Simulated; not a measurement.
# CH6BKSi: results and run times by method

CH6BKSi has 10 atoms, and is taken here as neutral and with spin multiplicity 1. A run at the r²SCAN-D4/def2-SVP level (100 basis functions) finished in 3.3 s, on 2 threads of an Arm Neoverse V2.

Neighbour distances include: K–Si 3.15 Å, K–C 3.32 Å, K–B 3.58 Å, Si–C 1.93 Å. Single points, computed with an electronic-structure code. Hardware for each run: 2 threads of an Arm Neoverse V2.

| Method | Basis | Energy (hartree) | Wall time | Notes |
| --- | --- | --- | --- | --- |
| r²SCAN-D4 | def2-SVP (100 functions) | −955.49845 | 3.3 s | no search from other starts |
| HF | STO-3G (38 functions) | −943.78153 | 0.14 s |  |

No ratio is drawn from the two times, since the runs differ in settings.

The r²SCAN-D4/def2-SVP run was launched with `dft run input.yaml --threads 2 --pin off --max-ram 4350MiB --events-out events.jsonl --progress --plain --runs-dir runs`.

Times are wall-clock times, each measured once on a shared host, where other jobs can slow it. The times of the program are those of a development build of December 2026. Unless noted, its times include a search for a lower state from other starts. The results hold for the settings shown, and need not be converged.
